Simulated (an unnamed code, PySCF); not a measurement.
# The cost of calculations on C3H11GeN

C3H11GeN (SMILES C[CH2][GeH2][NH]C) has 16 atoms, and is taken here as neutral and with spin multiplicity 1.

Neighbour distances include: Ge–N 1.82 Å, Ge–C 2.00 Å, C–N 1.45 Å, C–C 1.52 Å. Single points, run with the unnamed code. Each run used 4 threads of an Arm Neoverse V1.

| Method | Basis | Energy (hartree) | Wall time | Notes |
| --- | --- | --- | --- | --- |
| r²SCAN-D4 | def2-SVP (143 functions) | −2252.18247 | 2.0 s | no search from other starts |
| HF | STO-3G (49 functions) | −2224.15337 | 0.22 s |  |

Another geometry was used too. Neighbour distances include: Ge–N 1.82 Å, Ge–C 1.98 Å, C–N 1.45 Å, C–C 1.52 Å. NMR calculation with field gradients and fields on a grid, run with PySCF 2.14.0 (with in-house routines). Settings: pcSseg-1 (164 functions); density fitting; PBE0. Result: mean C shielding 168.0 ppm, mean H shielding 29.69 ppm, HOMO–LUMO gap 7.37 eV.

The r²SCAN-D4/def2-SVP run was launched with `dft run input.yaml --threads 4 --pin off --max-ram 7830MiB --events-out events.jsonl --progress --plain --runs-dir runs`.

Each time is the wall time of a single run on a host shared with other jobs, which makes it rough. The times of the unnamed code are those of a development build of December 2026. Unless noted, its times include a search for a lower state from other starts. The results hold for the settings shown, and need not be converged.
